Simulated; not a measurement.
# The cost of calculations on Sn3H6

Sn3H6 has 9 atoms, and is taken here as neutral and with spin multiplicity 1. A run at the CCSD(T)/def2-SVP level (108 basis functions) took 9.5 s, on 4 threads of an Arm Neoverse V2, building on an earlier run. Every run below took under ten seconds.

Neighbour distances: Sn–Sn 2.78 to 3.34 Å, Sn–H 1.71 to 2.04 Å. Single points, computed with an electronic-structure code. Settings: no search from other starts; core potential; started from an earlier run. Each run used 4 threads of an Arm Neoverse V2.

| Method | Basis | Energy (hartree) | Correlation energy (hartree) | HOMO–LUMO gap (eV) | Wall time | Notes |
| --- | --- | --- | --- | --- | --- | --- |
| LDA | def2-TZVP (186 functions) | −645.43052 | – | 2.75 | 0.90 s |  |
| PBE-D4 | def2-TZVP (186 functions) | −646.47848 | – | 2.81 | 1.6 s |  |
| r²SCAN-D4 | def2-TZVP (186 functions) | −646.73001 | – | 3.17 | 3.2 s |  |
| HF | def2-TZVP (186 functions) | −643.51126 | – | 8.59 | 1.4 s |  |
| B3LYP-D4 | def2-TZVP (186 functions) | −646.73291 | – | 3.94 | 2.3 s |  |
| PBE0-D4 | def2-TZVP (186 functions) | −646.50909 | – | 4.29 | 2.5 s |  |
| r²SCANh-D4 | def2-TZVP (186 functions) | −646.69559 | – | 3.71 | 3.9 s |  |
| B2PLYP | def2-TZVP (186 functions) | −645.84050 | – | – | 4.1 s | 12 frozen orbitals |
| MP2 | def2-TZVP (186 functions) | −644.48688 | −0.97560 | – | 2.3 s | 12 frozen orbitals |
| RPA@PBE | def2-TZVP (186 functions) | −644.87467 | −1.42666 | – | 4.5 s | 12 frozen orbitals |
| CCSD(T) | def2-SVP (108 functions) | −643.89749 | −0.41106 | – | 9.5 s | 12 frozen orbitals |

No ratio to PBE-D4/def2-TZVP is drawn for the higher levels, because of different settings or a start from an earlier run.

The CCSD(T)/def2-SVP run was launched with `dft run in.yaml --threads 4 --pin off --events-out ev --progress --plain --max-ram 3916MiB`.

Each time is the wall time of a single run on a host shared with other jobs, which makes it rough. The times of the program are those of a development build of December 2026. The results hold for the settings shown, and need not be converged.
